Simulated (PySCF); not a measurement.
# How long does PBE0 take for C4H10O3S?

C4H10O3S (SMILES CCCCS(=O)(=O)O) has 18 atoms, and is taken here as neutral and with spin multiplicity 1. An NMR calculation at the PBE0/pcSseg-1 level (193 basis functions) finished in 34 s in PySCF, on 1 thread of an Arm Neoverse V2. Every run below took under a minute.

Neighbour distances include: S–O 1.43 to 1.63 Å, C–S 1.80 Å, C–C 1.51 to 1.53 Å, O–H 0.96 Å. NMR calculations, run with PySCF 2.14.0 (with in-house routines). Settings: density fitting. Hardware for each run: 1 thread of an Arm Neoverse V2.

| Method | Basis | Mean C shielding (ppm) | Mean H shielding (ppm) | HOMO–LUMO gap (eV) | Wall time | Notes |
| --- | --- | --- | --- | --- | --- | --- |
| BP86 | pcSseg-1 (193 functions) | 147.0 | 29.41 | 7.57 | 25 s | continuum solvent, dimethylsulfoxide |
| B3LYP | 3-21G (96 functions) | 175.3 | 31.22 | 9.25 | 13 s | continuum solvent, chloroform; also field gradients |
| PBE0 | pcSseg-1 (193 functions) | 153.7 | 29.64 | 9.70 | 34 s | also field gradients |

No ratio to BP86/pcSseg-1 is drawn for B3LYP/3-21G or PBE0/pcSseg-1, since the runs differ in settings.

Times are wall-clock times, each measured once on a host shared with other jobs, which makes it rough. Results belong to these settings; their convergence is not shown here.
